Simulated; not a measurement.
# Cs2Hg3I8: results and run times by method

The system is a crystal of composition Cs2Hg3I8. A relaxation of cell and atoms at the r²SCAN level (13 atoms, 4×4×4 k mesh) needed 18 min, on 4 threads of an Intel Xeon Platinum 8488C (Sapphire Rapids).

Starting cell: 13 atoms, space group Cm, edges of 11.453, 11.453 and 7.673 Å, angles of 95.8°, 95.8° and 142.1°, 45.23 Å³ per atom. Relaxation of cell and atoms, computed with an electronic-structure code. Settings: plane waves to 500 eV with PAW (an earlier set); a 4×4×4 k mesh; no spin polarisation. r²SCAN took 18 min on 4 threads of an Intel Xeon Platinum 8488C (Sapphire Rapids). Result: relaxed volume 48.15 Å³/atom, gap 2.12 eV.

Another cell: 13 atoms, space group Cm, edges of 7.441, 7.673 and 11.453 Å, angles of 84.2°, 71° and 72°, 45.23 Å³ per atom. Single point with forces, stress, Bader charges and fields on a grid, computed with an electronic-structure code. Settings: plane waves to 420 eV with PAW; a 4×4×4 k mesh; no spin polarisation. PBE took 2.6 min on 4 threads of an Arm Neoverse N1. Result: gap 1.83 eV, pressure 1.8 GPa, largest force 0.687 eV/Å.

The forces show that the atoms are well away from equilibrium.

The r²SCAN run was launched with `dft run input.yaml --threads 4 --pin off --max-ram 10240MiB --backend cpu --events-out ev --progress --plain --runs-dir out`.

Times are wall-clock times, each measured once on a host shared with other jobs, which makes it rough. The program was a development build of December 2026, and later builds may differ in speed. Gaps are read on the k mesh, which can miss the band edges. Results belong to these settings; their convergence is not shown here.
